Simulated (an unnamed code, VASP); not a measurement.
# Timings for Au3Cu: PBE, HSE06 and more

The system is a crystal of composition Au3Cu. A run at the HSE06 level (4 atoms, 4×4×4 k mesh) took 81 s in the unnamed code, on one NVIDIA H100 GPU and 2 threads of an AMD EPYC 7R13 (Zen 3).

Cell: 4 atoms, space group Pm-3m, edges of 3.980 Å, angles of 90°, 15.76 Å³ per atom. Single points with forces and stress, computed with the unnamed code. Settings: a 4×4×4 k mesh; no spin polarisation.

| Method | Basis | Gap (eV) | Pressure (GPa) | Wall time | Hardware | Notes |
| --- | --- | --- | --- | --- | --- | --- |
| PBE | PAW, 420 eV | none | 7.9 | 2.4 s | 1 thread, Intel Xeon at 2.7 GHz |  |
| r²SCAN | PAW, 500 eV | none | 3.5 | 5.8 s | 1 thread, Arm Neoverse V1 |  |
| HF | PAW, 420 eV | none | 22.5 | 39 s | 2 threads, Arm Neoverse V1 |  |
| HSE06 | PAW, 420 eV | none | 4.7 | 81 s | 1 × NVIDIA H100 + 2 threads, AMD EPYC 7R13 (Zen 3) | also bands on a path |
| r²SCAN0 | PAW, 500 eV | none | 3.0 | 25 s | 1 × NVIDIA H100 + 2 threads, AMD EPYC 7R13 (Zen 3) | also fields on a grid |
| r²SCANh | PAW, 500 eV | none | 3.4 | 23 s | 1 × NVIDIA H100 + 2 threads, AMD EPYC 7R13 (Zen 3) | also fields on a grid |

No ratio to PBE is drawn for the higher levels, since the runs differ in hardware and settings.

The starting cell is the same as above. Relaxations of cell and atoms, run with VASP 6.6.1. Settings: plane waves to 600 eV with PAW (Au, Cu); no spin polarisation.

| Method | k mesh | Relaxed volume (Å³/atom) | Gap (eV) | Hardware |
| --- | --- | --- | --- | --- |
| PBEsol | 12×12×12 | 15.68 | none | 1 MPI rank, AMD EPYC (Zen 5) |
| r²SCAN | 9×9×9 | 16.15 | none | 1 MPI rank, AMD EPYC 7R13 (Zen 3) |

r²SCAN includes a first step with PBE.

Each step of the r²SCAN (VASP) run was launched with `mpirun -np 1 vasp_std > vasp.out`.

Times are wall-clock times, each measured once on a host shared with other jobs, which makes it rough. Other jobs may have used the GPU too. The times of the unnamed code are those of a development build of December 2026. Results belong to these settings; their convergence is not shown here.
